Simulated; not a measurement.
# Cu2Zn at 8 levels of theory: results, times and hardware

Cu2Zn has 3 atoms, and is taken here with a charge of −1 and with spin multiplicity 2. A run at the CCSD(T)/def2-TZVPD level (147 basis functions) finished in 28 s, on 4 threads of an Arm Neoverse V2, building on an earlier run.

Neighbour distances: Cu–Zn 2.55 to 2.56 Å, Cu–Cu 2.31 Å. Single points, computed with an electronic-structure code. Settings: unrestricted; no search from other starts. Hardware for each run: 4 threads of an Arm Neoverse V2.

| Method | Basis | Energy (hartree) | Correlation energy (hartree) | Wall time | Notes |
| --- | --- | --- | --- | --- | --- |
| PBE-D4 | def2-TZVPD (147 functions) | −5059.76203 | – | 2.7 s | started from an earlier run |
| r²SCAN-D4 | def2-TZVPD (147 functions) | −5060.45550 | – | 7.0 s | started from an earlier run |
| HF | 6-31G (81 functions) | −5054.69094 | – | 1.5 s |  |
| B3LYP-D4 | def2-TZVPD (147 functions) | −5060.65423 | – | 4.6 s | started from an earlier run |
| PBE0-D4 | def2-TZVPD (147 functions) | −5059.75036 | – | 4.9 s | started from an earlier run |
| ωB97M-V | def2-TZVPD (147 functions) | −5060.19581 | – | 15 s | started from an earlier run |
| RPA@PBE | def2-TZVPD (147 functions) | −5057.15579 | −1.63710 | 4.0 s | 27 frozen orbitals; started from an earlier run |
| CCSD(T) | def2-TZVPD (147 functions) | −5056.86636 | −1.20169 | 28 s | 27 frozen orbitals; started from an earlier run |

No ratio to PBE-D4/def2-TZVPD is drawn for the higher levels, because of different settings or a start from an earlier run. The highest filled level lies above zero in at least one run, where the extra charge is then held only by the finite basis. ⟨S²⟩ of the unrestricted determinant reaches 1.28, against 0.75 for a pure spin state. The T1 diagnostic reaches 0.051, so coupled cluster is less dependable here than usual.

The CCSD(T)/def2-TZVPD run was launched with `dft run in.yaml --threads 4 --pin off --events-out ev --progress --plain --max-ram 3916MiB`.

Each time is the wall time of a single run on a host shared with other jobs, which makes it rough. The program was a development build of December 2026, and later builds may differ in speed. Results belong to these settings; their convergence is not shown here.
